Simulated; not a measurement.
# Timings for BeIn31P32: PBEsol and HSE06

The system is a supercell of composition BeIn31P32 with a charge of +1 per cell. A run at the HSE06 level (64 atoms, 1×1×1 shifted k mesh) took 52 s, on one NVIDIA GB200 GPU and 8 threads of an Arm Neoverse V2. Every run below took under a minute.

Cell: 64 atoms, edges of 11.756 Å, angles of 90°, 25.39 Å³ per atom. Single point with forces, populations and analysis of states, computed with an electronic-structure code. Settings: plane waves to 420 eV with PAW; a 1×1×1 shifted k mesh; spin-polarised; symmetry off. HSE06 took 52 s on one NVIDIA GB200 GPU and 8 threads of an Arm Neoverse V2. Result: largest force 0.146 eV/Å.

At one k point in this cell, the results of HSE06 may be off.

Starting cell: 64 atoms, edges of 11.756 Å, angles of 90°, 25.39 Å³ per atom. Its atoms' positions may differ from those above. Relaxation of the atoms, run with an electronic-structure code. Further output: populations. Settings: plane waves to 420 eV with PAW; a 1×1×1 shifted k mesh; spin-polarised; symmetry off. PBEsol took 5.2 s on one NVIDIA GB200 GPU and 8 threads of an Arm Neoverse V2. Result: gap 0.05 eV, net moment 1.72 μB.

The HSE06 run was launched with `dft run in.yaml --threads 8 --pin off --max-ram 118750MiB --runs-dir r --events-out ev --progress --plain --backend cuda --devices 0, --max-vram 170GiB`.

Each time is the wall time of a single run on a shared host, where other jobs can slow it. Other jobs may have used the GPU too. The times of the program are those of a development build of December 2026. With spin, its times can include a search for a lower state. Gaps lie between the cell's highest filled and lowest empty level on the k mesh. The results hold for the settings shown, and need not be converged.
